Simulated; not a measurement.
# What PBE and CCSD(T) cost for Cu3

Cu3 has 3 atoms, and is taken here with a charge of +1 and with spin multiplicity 1. A run at the CCSD(T)/def2-TZVPP level (192 basis functions) finished in 19 s, on 4 threads of an Arm Neoverse V1, building on an earlier run. Every run below took under a minute.

Neighbour distances: Cu–Cu 2.40 Å. Single points, computed with an electronic-structure code. Settings: no search from other starts; started from an earlier run. Each run used 4 threads of an Arm Neoverse V1.

| Method | Basis | Energy (hartree) | Correlation energy (hartree) | HOMO–LUMO gap (eV) | Wall time | Notes |
| --- | --- | --- | --- | --- | --- | --- |
| PBE-D4 | def2-TZVP (135 functions) | −4920.63994 | – | 2.32 | 1.6 s | also forces |
| B97M-V | def2-TZVP (135 functions) | −4920.33694 | – | 2.58 | 5.5 s |  |
| r²SCAN-D4 | def2-TZVP (135 functions) | −4921.31427 | – | 2.65 | 3.2 s |  |
| HF | def2-TZVP (135 functions) | −4916.62330 | – | 8.75 | 1.2 s |  |
| HSE06-D4 | def2-TZVP (135 functions) | −4920.62130 | – | 4.06 | 2.3 s |  |
| PBE0-D4 | def2-TZVP (135 functions) | −4920.62912 | – | 4.82 | 2.4 s |  |
| r²SCANh-D4 | def2-TZVP (135 functions) | −4921.24967 | – | 3.72 | 4.1 s |  |
| MP2 | def2-TZVP (135 functions) | −4917.87879 | −1.25549 | – | 1.6 s | 27 frozen orbitals |
| RPA@PBE | def2-TZVP (135 functions) | −4918.02114 | −1.52646 | – | 3.3 s | 27 frozen orbitals |
| CCSD(T) | def2-TZVPP (192 functions) | −4917.97919 | −1.35482 | – | 19 s | 27 frozen orbitals |

No ratio to PBE-D4/def2-TZVP is drawn for the higher levels, since the runs differ in settings.

The CCSD(T)/def2-TZVPP run was launched with `dft run in.yaml --threads 4 --pin off --events-out ev --progress --plain --max-ram 3916MiB`.

Times are wall-clock times, each measured once on a host shared with other jobs, which makes it rough. The times of the program are those of a development build of December 2026. The results hold for the settings shown, and need not be converged.
